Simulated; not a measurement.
# The cost of calculations on Ta5AlB2

The system is a crystal of composition Ta5AlB2. A run at the r²SCAN level (8 atoms, 6×6×10 k mesh) took 21 s, on 1 thread of an Intel Xeon 6975P-C (Granite Rapids). Every run below took under five minutes.

Cell: 8 atoms, space group P4/mmm, edges of 5.807, 5.807 and 3.534 Å, angles of 90°, 14.90 Å³ per atom. Single points with forces and stress, run with an electronic-structure code. Settings: a 6×6×10 k mesh; no spin polarisation. Each run used 1 thread of an Intel Xeon 6975P-C (Granite Rapids).
- PBE (plane waves to 420 eV with PAW; also bands on a path, DOS, Bader charges, populations and fields on a grid): 1.7 min; no gap, pressure 0.0 GPa, largest force 0.001 eV/Å
- r²SCAN (plane waves to 500 eV with PAW): 21 s; no gap, pressure −2.8 GPa, largest force 0.031 eV/Å

No ratio is drawn from the two times, since the runs differ in settings.

The r²SCAN run was launched with `dft run input.yaml --threads 1 --pin off --max-ram 2560MiB --backend cpu --events-out ev --progress --plain --runs-dir out`.

Times are wall-clock times, each measured once on a host shared with other jobs, which makes it rough. The program was a development build of December 2026, and later builds may differ in speed. Results belong to these settings; their convergence is not shown here.
